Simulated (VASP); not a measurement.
# What PBE and r²SCAN cost for W2Co2AlC

The system is a crystal of composition W2Co2AlC. A run at the r²SCAN level (6 atoms, 5×5×5 k mesh) took 13 min in VASP, with 1 MPI rank on an AMD EPYC (Zen 5).

Cell: 6 atoms, space group Immm, edges of 5.212, 3.737 and 5.212 Å, angles of 69°, 115.9° and 111°, 13.79 Å³ per atom. Single points with forces and stress, computed with VASP 6.6.1. Settings: plane waves to 600 eV with PAW (Al, C, Co, W_sv); a 5×5×5 k mesh. Hardware for each run: 1 MPI rank on an Intel Xeon.

| Method | Gap (eV) | Pressure (GPa) | Largest force (eV/Å) | Net moment (μB) | Wall time | Notes |
| --- | --- | --- | --- | --- | --- | --- |
| PBE | none | −5.5 | 0.832 | 0.31 | 12 min | spin-polarised; also populations |
| RPBE | none | −2.2 | 0.836 | – | 84 s | no spin polarisation |

No ratio is drawn from the two times, since the runs differ in settings. The forces show that the atoms are well away from equilibrium.

Another cell: 6 atoms, space group Immm, edges of 5.107, 3.665 and 5.107 Å, angles of 69°, 115.6° and 111°, 13.01 Å³ per atom. Single point with forces, stress and populations, computed with VASP 6.6.1. Settings: plane waves to 660 eV with PAW (Al, C, Co, W_sv); a 5×5×5 k mesh; spin-polarised. r²SCAN took 13 min with 1 MPI rank on an AMD EPYC (Zen 5). Result: no gap, pressure 2.3 GPa, largest force 1.420 eV/Å.

The forces show that the atoms are well away from equilibrium. The time of r²SCAN includes a first step with PBE, which took 3.1 min.

Each step of the r²SCAN run was launched with `mpirun -np 1 vasp_std > vasp.out`.

Each time is the wall time of a single run on a host shared with other jobs, which makes it rough. Some runs may not have reached the lowest state. Results belong to these settings; their convergence is not shown here.
